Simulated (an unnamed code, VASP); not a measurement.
# How long does r²SCAN take for CaTlCl3?

The system is a crystal of composition CaTlCl3. A relaxation of cell and atoms at the r²SCAN+rVV10 level (10 atoms, 4×4×4 k mesh) finished in 5.1 min in the unnamed code, on 4 threads of an Intel Xeon at 2.5 GHz (Skylake/Cascade Lake).

Starting cell: 10 atoms, space group R-3, edges of 8.082 Å, angles of 52.8°, 31.00 Å³ per atom. Relaxation of cell and atoms, run with the unnamed code. Settings: plane waves to 500 eV with PAW; a 4×4×4 k mesh; no spin polarisation. r²SCAN+rVV10 took 5.1 min on 4 threads of an Intel Xeon at 2.5 GHz (Skylake/Cascade Lake). Result: relaxed volume 31.11 Å³/atom, gap 4.47 eV.

The cell is the same as at the start above. Single point with forces and stress, computed with VASP 6.6.1. Settings: plane waves to 500 eV with PAW (Ca_sv, Cl, Tl_d); a 4×4×4 k mesh; no spin polarisation. PBEsol result: gap 4.09 eV, pressure 0.0 GPa, largest force 0.019 eV/Å.

The r²SCAN+rVV10 run was launched with `dft run input.yaml --threads 4 --pin off --max-ram 4608MiB --backend cpu --events-out ev --progress --plain --runs-dir out`.

Times are wall-clock times, each measured once on a shared host, where other jobs can slow it. The unnamed code was a development build of December 2026, and later builds may differ in speed. Gaps are read on the k mesh, which can miss the band edges. Results belong to these settings; their convergence is not shown here.
